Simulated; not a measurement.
# The cost of calculations on FeSb2S4

The system is a periodic cell of composition FeSb2S4. A run at the r²SCAN level (28 atoms, 3×7×2 k mesh) finished in 98 s, on 8 threads of an Intel Xeon 6975P-C (Granite Rapids).

Cell: 28 atoms, space group Pnma, edges of 11.401, 3.758 and 14.148 Å, angles of 90°, 21.65 Å³ per atom. Single points with forces, stress and field gradients, run with an electronic-structure code. Settings: a 3×7×2 k mesh; spin-polarised. Each run used 8 threads of an Intel Xeon 6975P-C (Granite Rapids).
- LDA+U (plane waves to 420 eV with PAW (an earlier set); U = 4 eV on Fe; also populations): 1.8 min; gap 0.75 eV, pressure −2.7 GPa, largest force 0.156 eV/Å, net moment 16.00 μB
- PBEsol (plane waves to 280 eV with PAW with unfrozen cores): 1.7 min; no gap, pressure −2.4 GPa, largest force 0.583 eV/Å, net moment 15.99 μB
- r²SCAN (plane waves to 500 eV with PAW (an earlier set); also populations): 98 s; gap 0.45 eV, pressure 0.4 GPa, net moment 16.00 μB

No ratio to LDA+U is drawn for r²SCAN, since the runs differ in settings.

The r²SCAN run was launched with `dft run input.yaml --threads 8 --pin off --max-ram 20480MiB --backend cpu --events-out ev --progress --plain --runs-dir out`.

Times are wall-clock times, each measured once on a shared host, where other jobs can slow it. The program was a development build of December 2026, and later builds may differ in speed. With spin, its times can include a search for a lower state. Gaps are read on the k mesh, which can miss the band edges. Some runs may not have reached the lowest state. The results hold for the settings shown, and need not be converged.
